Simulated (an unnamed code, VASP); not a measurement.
# The cost of calculations on YWSb3

The system is a crystal of composition YWSb3. A relaxation of cell and atoms at the r²SCAN+rVV10 level (10 atoms, 4×4×4 k mesh) took 2.1 min in the unnamed code, on 4 threads of an Arm Neoverse V2.

Starting cell: 10 atoms, space group Cmcm, edges of 6.999, 6.999 and 6.898 Å, angles of 90°, 90° and 128.2°, 26.54 Å³ per atom. Relaxation of cell and atoms, computed with the unnamed code. Settings: plane waves to 500 eV with PAW; a 4×4×4 k mesh; no spin polarisation. r²SCAN+rVV10 took 2.1 min on 4 threads of an Arm Neoverse V2. Result: relaxed volume 27.48 Å³/atom, no gap.

The cell is the same as at the start above. Single point with forces and stress, run with VASP 6.6.1. Settings: plane waves to 500 eV with PAW (Sb, W_sv, Y_sv); a 4×4×4 k mesh; no spin polarisation; PBEsol with 1 MPI rank on an Intel Xeon. Result: no gap, pressure 0.0 GPa, largest force 0.015 eV/Å.

The r²SCAN+rVV10 run was launched with `dft run input.yaml --threads 4 --pin off --max-ram 4608MiB --backend cpu --events-out ev --progress --plain --runs-dir out`.

Each time is the wall time of a single run on a shared host, where other jobs can slow it. The times of the unnamed code are those of a development build of December 2026. The results hold for the settings shown, and need not be converged.
